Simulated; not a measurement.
Li6Si2 at 3 levels of theory: results, times and hardware

Li6Si2 has 8 atoms, and is taken here as neutral and with spin multiplicity 1. A run at the PBE0-D4/def2-TZVP level (158 basis functions) finished in 2.1 s, on 4 threads of an AMD EPYC 7B13 (Zen 3), building on an earlier run. Every run below took under ten seconds.

Neighbour distances: Si–Si 2.27 Å, Li–Si 2.51 to 2.75 Å, Li–Li 2.88 Å. No bond of normal length joins Li and Li5Si2, which come within 3.25 Å. Single points, run with an electronic-structure code. Settings: def2-TZVP (158 functions); no search from other starts; started from an earlier run. Each run used 4 threads of an AMD EPYC 7B13 (Zen 3).

Method     Energy (hartree)  HOMO–LUMO gap (eV)  Wall time
PBE-D4     −623.70684        0.21                1.6 s
r²SCAN-D4  −624.03876        0.30                3.0 s
PBE0-D4    −623.77407        1.27                2.1 s

No ratio to PBE-D4 is drawn for r²SCAN-D4 or PBE0-D4, because of a start from an earlier run.

The PBE0-D4 run was launched with:
    dft run in.yaml --threads 4 --pin off --events-out ev --progress --plain --max-ram 3916MiB

Times are wall-clock times, each measured once on a shared host, where other jobs can slow it. The times of the program are those of a development build of December 2026. The results hold for the settings shown, and need not be converged.
